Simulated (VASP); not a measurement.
# Mg12TeF23: results and run times by method

The system is a supercell of composition Mg12TeF23 with a charge of −1 per cell. A run at the r²SCAN level (36 atoms, 3×3×2 k mesh) took 3.7 min in VASP, on one NVIDIA H100 GPU and 4 MPI ranks on an AMD EPYC 7R13 (Zen 3).

Cell: 36 atoms, edges of 6.527, 6.527 and 9.143 Å, angles of 90°, 10.82 Å³ per atom. Single points with forces and stress, computed with VASP 6.6.1. Settings: a 3×3×2 k mesh; no spin polarisation.

| Method | Basis | Largest force (eV/Å) | Wall time | Hardware | Notes |
| --- | --- | --- | --- | --- | --- |
| PBE | PAW (F, Mg, Te), 520 eV | 13.034 | 15 min | 1 MPI rank, Intel Xeon Platinum 8259CL (Cascade Lake) | also fields on a grid |
| r²SCAN | PAW (F, Mg, Te), 580 eV | 13.245 | 3.7 min | 1 × NVIDIA H100 + 4 MPI ranks, AMD EPYC 7R13 (Zen 3) | symmetry off; also field gradients |

No cost ratio is given, since the runs differ in hardware and settings. The forces show that the atoms are well away from equilibrium. The time of r²SCAN includes a first step with PBE, which took 1.7 min. A busy host probably lengthened the run of r²SCAN.

Each step of the r²SCAN run was launched with `mpirun -np 4 vasp_std > vasp.out`.

Times are wall-clock times, each measured once on a host shared with other jobs, which makes it rough. Other jobs may have used the GPU too. Results belong to these settings; their convergence is not shown here.
